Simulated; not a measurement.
How long does CCSD(T) take for C5H6B2O?

C5H6B2O (SMILES B1C=CC2=C1C=[O+][BH2-]2) has 14 atoms, and is taken here as neutral and with spin multiplicity 1. A run at the CCSD(T)/def2-SVP level (142 basis functions) finished in 45 s, on 2 threads of an Intel Xeon Platinum 8488C (Sapphire Rapids).

Neighbour distances include: C–O 1.29 Å, B–O 1.55 Å, C–C 1.36 to 1.48 Å, B–C 1.56 to 1.60 Å. Single points, computed with an electronic-structure code. Hardware for each run: 2 threads of an Intel Xeon Platinum 8488C (Sapphire Rapids).

Method   Basis                       Energy (hartree)  Correlation energy (hartree)  Wall time  Notes
MP2      def2-TZVPP (332 functions)  −318.32755        −1.19615                      19 s       8 frozen orbitals
CCSD(T)  def2-SVP (142 functions)    −317.85965        −1.08137                      45 s       8 frozen orbitals

No cost ratio is given, since the runs differ in settings.

Another geometry was used too. Neighbour distances include: C–O 1.28 Å, B–O 1.54 Å, C–C 1.35 to 1.46 Å, B–C 1.55 to 1.58 Å. Single point, computed with an electronic-structure code. Settings: def2-SVP (142 functions); no search from other starts. r²SCAN-D4 took 2.5 s on 2 threads of an Intel Xeon Platinum 8488C (Sapphire Rapids). Result: energy −318.59654 hartree, HOMO–LUMO gap 2.15 eV.

The CCSD(T)/def2-SVP run was launched with:
    dft run input.yaml --threads 2 --pin off --max-ram 5220MiB --events-out events.jsonl --progress --plain --runs-dir runs

Times are wall-clock times, each measured once on a host shared with other jobs, which makes it rough. The program was a development build of December 2026, and later builds may differ in speed. Unless noted, its times include a search for a lower state from other starts. The results hold for the settings shown, and need not be converged.
